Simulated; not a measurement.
# How long does r²SCAN take for PdSi31?

The system is a supercell of composition PdSi31 with a charge of −1 per cell. A relaxation of the atoms at the r²SCAN level (32 atoms, 2×2×2 shifted k mesh) needed 4.5 min, on 8 threads of an AMD EPYC (Zen 3).

Starting cell: 32 atoms, edges of 9.429 Å, angles of 109.5°, 20.16 Å³ per atom. Relaxation of the atoms, computed with an electronic-structure code. Further output: populations. Settings: plane waves to 500 eV with PAW; a 2×2×2 shifted k mesh; spin-polarised. r²SCAN took 4.5 min on 8 threads of an AMD EPYC (Zen 3). Result: gap 0.20 eV.

Another structure of this composition, at the start: 32 atoms, edges of 9.474 Å, angles of 109.5°, 20.46 Å³ per atom. Relaxation of the atoms, run with an electronic-structure code. Further output: populations. Settings: plane waves to 420 eV with PAW; a 2×2×2 shifted k mesh; spin-polarised. PBE took 50 s on 4 threads of an Intel Xeon 6975P-C (Granite Rapids). Result: gap 0.09 eV, net moment 0.50 μB.

The r²SCAN run was launched with `dft run input.yaml --threads 8 --pin off --max-ram 20480MiB --backend cpu --events-out ev --progress --plain --runs-dir out`.

Each time is the wall time of a single run on a host shared with other jobs, which makes it rough. The times of the program are those of a development build of December 2026. With spin, its times can include a search for a lower state. Gaps lie between the cell's highest filled and lowest empty level on the k mesh. Some runs may not have reached the lowest state. The results hold for the settings shown, and need not be converged.
